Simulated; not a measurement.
C3H5NS at 8 levels of theory: results, times and hardware

C3H5NS (SMILES CC1=C(N)S1) has 10 atoms, and is taken here as neutral and with spin multiplicity 1. A run at the CCSD(T)/def2-TZVPP level (236 basis functions) finished in 1.7 min, on 4 threads of an Arm Neoverse V1. Every run below took under five minutes.

Neighbour distances include: C–S 1.79 to 1.88 Å, C–N 1.35 Å, C–C 1.28 to 1.46 Å, N–H 1.01 Å. Single points, computed with an electronic-structure code. Hardware for each run: 4 threads of an Arm Neoverse V1.

Method     Basis                       Energy (hartree)  Correlation energy (hartree)  HOMO–LUMO gap (eV)  Dipole (D)  Wall time  Notes
PBE-D4     def2-TZVPP (236 functions)  −569.89226        –                             3.01                3.43        2.1 s      also forces
r²SCAN-D4  def2-TZVPP (236 functions)  −570.14225        –                             3.40                3.58        4.1 s      also forces
PBE0-D4    def2-TZVPP (236 functions)  −569.93349        –                             5.11                –           2.4 s
ωB97M-V    def2-TZVPP (236 functions)  −570.17372        –                             8.96                3.39        9.0 s      also forces
ωB97X-V    def2-TZVPP (236 functions)  −570.15351        –                             9.51                –           6.5 s
B2PLYP     def2-TZVPP (236 functions)  −569.99172        –                             –                   –           4.8 s      9 frozen orbitals
MP2        def2-QZVPP (448 functions)  −569.43159        −0.93118                      –                   –           18 s       9 frozen orbitals
CCSD(T)    def2-TZVPP (236 functions)  −569.42603        −0.94514                      –                   –           1.7 min    9 frozen orbitals

With matching settings and hardware, r²SCAN-D4/def2-TZVPP took about 1.9 times as long as PBE-D4/def2-TZVPP, and ωB97M-V/def2-TZVPP about 4.3 times. No ratio to PBE-D4/def2-TZVPP is drawn for the other higher levels, since the runs differ in settings.

The CCSD(T)/def2-TZVPP run was launched with:
    dft run in.yaml --threads 4 --pin off --events-out ev --progress --plain --max-ram 10444MiB

Each time is the wall time of a single run on a host shared with other jobs, which makes it rough. The times of the program are those of a development build of December 2026. Unless noted, its times include a search for a lower state from other starts. Results belong to these settings; their convergence is not shown here.
